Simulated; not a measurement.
# The cost of calculations on GaAlGeH3F

GaAlGeH3F (SMILES [F][AlH][GeH2][Ga]) has 7 atoms, and is taken here as neutral and with spin multiplicity 1. A run at the CCSD(T)/def2-SVP level (111 basis functions) took 7.2 s, on 2 threads of an Intel Xeon 6975P-C (Granite Rapids).

Neighbour distances include: Ga–Ge 2.72 Å, Al–Ge 2.46 Å, Al–F 1.74 Å, Ge–H 1.56 to 1.57 Å. Single points, computed with an electronic-structure code. Each one ran with 2 threads of an Intel Xeon 6975P-C (Granite Rapids).
- MP2 (def2-TZVPP, 211 functions; 24 frozen orbitals): 4.2 s; energy −4342.62263 hartree, correlation energy −0.78928 hartree
- CCSD(T) (def2-SVP, 111 functions; 24 frozen orbitals): 7.2 s; energy −4341.81977 hartree, correlation energy −0.71057 hartree

No cost ratio is given, since the runs differ in settings.

Another geometry was used too. Neighbour distances include: Ga–Ge 2.85 Å, Al–Ge 2.42 Å, Al–F 1.80 Å, Ge–H 1.59 to 1.77 Å. Single point, run with an electronic-structure code. Settings: def2-SVP (111 functions); no search from other starts. r²SCAN-D4 took 1.1 s on 2 threads of an Intel Xeon 6975P-C (Granite Rapids). Result: energy −4345.23665 hartree, HOMO–LUMO gap 2.92 eV.

The CCSD(T)/def2-SVP run was launched with `dft run input.yaml --threads 2 --pin off --max-ram 4350MiB --events-out events.jsonl --progress --plain --runs-dir runs`.

Each time is the wall time of a single run on a host shared with other jobs, which makes it rough. The program was a development build of December 2026, and later builds may differ in speed. Unless noted, its times include a search for a lower state from other starts. The results hold for the settings shown, and need not be converged.
